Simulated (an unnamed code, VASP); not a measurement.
# Li2CrO4: results and run times by method

The system is a periodic cell of composition Li2CrO4. A run at the r²SCAN level (42 atoms, 3×3×3 k mesh) took 6.3 min in VASP, on one NVIDIA H100 GPU and 4 MPI ranks on an AMD EPYC 7R13 (Zen 3).

Cell: 42 atoms, space group R-3, edges of 8.672 Å, angles of 107.7°, 12.68 Å³ per atom. Single point with forces, stress and field gradients, computed with VASP 6.6.1. Settings: plane waves to 720 eV with PAW (Cr_pv, Li_sv, O); a 3×3×3 k mesh; no spin polarisation. r²SCAN took 6.3 min on one NVIDIA H100 GPU and 4 MPI ranks on an AMD EPYC 7R13 (Zen 3). Result: gap 3.12 eV, pressure −1.7 GPa, largest force 0.194 eV/Å.

The time of r²SCAN includes a first step with PBE, which took 2.3 min. A busy host probably lengthened the run of r²SCAN.

Starting cell: 42 atoms, space group R-3, edges of 8.672 Å, angles of 107.7°, 12.68 Å³ per atom. Relaxation of the atoms, run with the unnamed code. Further output: populations and field gradients. Settings: plane waves to 420 eV with PAW; a 3×3×3 k mesh; no spin polarisation; PBE. Result: gap 2.87 eV.

Each step of the r²SCAN run was launched with `mpirun -np 4 vasp_std > vasp.out`.

Times are wall-clock times, each measured once on a shared host, where other jobs can slow it. Other jobs may have used the GPU too. Gaps are read on the k mesh, which can miss the band edges. Results belong to these settings; their convergence is not shown here.
